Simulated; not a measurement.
# AlB63N63 at 2 levels of theory: results, times and hardware

The system is a supercell of composition AlB63N63. A run at the HSE06 level (127 atoms, 1×1×1 shifted k mesh) needed 28 s, on one NVIDIA H100 GPU and 4 threads of an AMD EPYC 7R13 (Zen 3). Every run below took under a minute.

Cell: 127 atoms, edges of 9.953, 9.953 and 12.991 Å, angles of 90°, 90° and 120°, 8.78 Å³ per atom. Single points with forces, run with an electronic-structure code. Settings: a 1×1×1 shifted k mesh; spin-polarised; total moment held. Each one ran with one NVIDIA H100 GPU and 4 threads of an AMD EPYC 7R13 (Zen 3).
- r²SCAN (plane waves to 500 eV with PAW (an earlier set)): 4.3 s; gap 1.70 eV, largest force 0.339 eV/Å, net moment 1.00 μB
- HSE06 (plane waves to 420 eV with PAW (an earlier set)): 28 s; gap 2.25 eV, largest force 0.401 eV/Å, net moment 1.00 μB

No ratio is drawn from the two times, since the runs differ in settings.

Each time is the wall time of a single run on a host shared with other jobs, which makes it rough. Other jobs may have used the GPU too. The times of the program are those of a development build of December 2026. With spin, its times can include a search for a lower state. Gaps lie between the cell's highest filled and lowest empty level on the k mesh. The 1×1×1 mesh is coarse, and a denser one would cost more. The results hold for the settings shown, and need not be converged.
